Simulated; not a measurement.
Timings for B2NH2F: r²SCAN, CCSD(T) and more

B2NH2F (SMILES B=NBF) has 6 atoms, and is taken here as neutral and with spin multiplicity 1. A run at the CCSD(T)/def2-TZVPP level (152 basis functions) finished in 28 s, on 1 thread of an Arm Neoverse V2.

Neighbour distances: B–F 1.33 Å, B–N 1.25 to 1.41 Å, B–H 1.18 to 1.21 Å. Single points, run with an electronic-structure code. Hardware for each run: 1 thread of an Arm Neoverse V2.

Method   Basis                       Energy (hartree)  Correlation energy (hartree)  HOMO–LUMO gap (eV)  Dipole (D)  Wall time  Notes
PBE0     def2-TZVPD (169 functions)  −205.43861        –                             7.46                2.48        4.2 s      also forces
CCSD(T)  def2-TZVPP (152 functions)  −205.28144        −0.67078                      –                   –           28 s       4 frozen orbitals

No ratio is drawn from the two times, since the runs differ in settings.

Another geometry was used too. Neighbour distances: B–F 1.32 Å, B–N 1.25 to 1.39 Å, B–H 1.14 to 1.17 Å. Single point, computed with an electronic-structure code. Settings: def2-SVP (66 functions); no search from other starts. r²SCAN-D4 took 1.1 s on 1 thread of an Arm Neoverse V2. Result: energy −205.32280 hartree.

The CCSD(T)/def2-TZVPP run was launched with:
    dft run input.yaml --threads 1 --pin off --max-ram 2610MiB --events-out events.jsonl --progress --plain --runs-dir runs

Each time is the wall time of a single run on a shared host, where other jobs can slow it. The program was a development build of December 2026, and later builds may differ in speed. Unless noted, its times include a search for a lower state from other starts. Results belong to these settings; their convergence is not shown here.
